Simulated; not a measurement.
# MoCl6: results and run times by method

MoCl6 has 7 atoms, and is taken here as neutral and with spin multiplicity 3, which need not be its ground state. A run at the PBE0-D4/def2-TZVP level (262 basis functions) finished in 1.9 min, on 4 threads of an Arm Neoverse V2. Every run below took under five minutes.

Neighbour distances: Mo–Cl 2.31 Å. Single points, run with an electronic-structure code. Settings: def2-TZVP (262 functions); unrestricted; no search from other starts; core potential. Each one ran with 4 threads of an Arm Neoverse V2.

| Method | Energy (hartree) | Wall time | Notes |
| --- | --- | --- | --- |
| PBE-D4 | −2828.59359 | 23 s | started from an earlier run |
| r²SCAN-D4 | −2829.52663 | 57 s | started from an earlier run |
| PBE0-D4 | −2828.72337 | 1.9 min |  |

No ratio to PBE-D4 is drawn for r²SCAN-D4 or PBE0-D4, because of different settings or a start from an earlier run.

The PBE0-D4 run was launched with `dft run in.yaml --threads 4 --pin off --events-out ev --progress --plain --max-ram 4787MiB`.

Each time is the wall time of a single run on a shared host, where other jobs can slow it. The program was a development build of December 2026, and later builds may differ in speed. The results hold for the settings shown, and need not be converged.
